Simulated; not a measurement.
# What PBE and PBE0 cost for SnGe5

SnGe5 has 6 atoms, and is taken here as neutral and with spin multiplicity 3, which need not be its ground state. A run at the PBE0-D4/def2-SVP level (186 basis functions) took 32 s, on 4 threads of an Intel Xeon at 2.5 GHz. Every run below took under a minute.

Neighbour distances: Sn–Ge 2.68 Å, Ge–Ge 2.54 to 2.92 Å. Single points, computed with an electronic-structure code. Settings: def2-SVP (186 functions); unrestricted; no search from other starts; core potential. Each run used 4 threads of an Intel Xeon at 2.5 GHz.

| Method | Energy (hartree) | Wall time | Notes |
| --- | --- | --- | --- |
| PBE-D4 | −10596.57262 | 12 s | started from an earlier run |
| r²SCAN-D4 | −10598.16271 | 27 s | started from an earlier run |
| PBE0-D4 | −10596.81741 | 32 s |  |

No ratio to PBE-D4 is drawn for r²SCAN-D4 or PBE0-D4, because of different settings or a start from an earlier run.

The PBE0-D4 run was launched with `dft run in.yaml --threads 4 --pin off --events-out ev --progress --plain --max-ram 4787MiB`.

Each time is the wall time of a single run on a shared host, where other jobs can slow it. The times of the program are those of a development build of December 2026. Results belong to these settings; their convergence is not shown here.
